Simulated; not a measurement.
# CH6BGa: results and run times by method

CH6BGa has 9 atoms, and is taken here as neutral and with spin multiplicity 3, which need not be its ground state. A run at the PBE0/def2-TZVPD level (182 basis functions) finished in 2.0 min, on 2 threads of an Arm Neoverse V1. Every run below took under five minutes.

Neighbour distances: Ga–B 2.21 Å, B–C 1.60 Å, C–H 1.10 Å, B–H 1.27 Å. Single point, run with an electronic-structure code. Settings: def2-TZVPD (182 functions); unrestricted. PBE0 took 2.0 min on 2 threads of an Arm Neoverse V1. Result: energy −1990.95628 hartree.

Another geometry was used too. Neighbour distances: Ga–B 2.54 Å, B–C 1.61 Å, C–H 1.09 Å, B–H 1.25 Å. Single point, computed with an electronic-structure code. Settings: def2-SVP (90 functions); unrestricted; no search from other starts. r²SCAN-D4 took 17 s on 2 threads of an Arm Neoverse V1. Result: energy −1990.90532 hartree.

The PBE0/def2-TZVPD run was launched with `dft run input.yaml --threads 2 --pin off --max-ram 4350MiB --events-out events.jsonl --progress --plain --runs-dir runs`.

Times are wall-clock times, each measured once on a host shared with other jobs, which makes it rough. The program was a development build of December 2026, and later builds may differ in speed. Unless noted, its times include a search for a lower state from other starts. The results hold for the settings shown, and need not be converged.
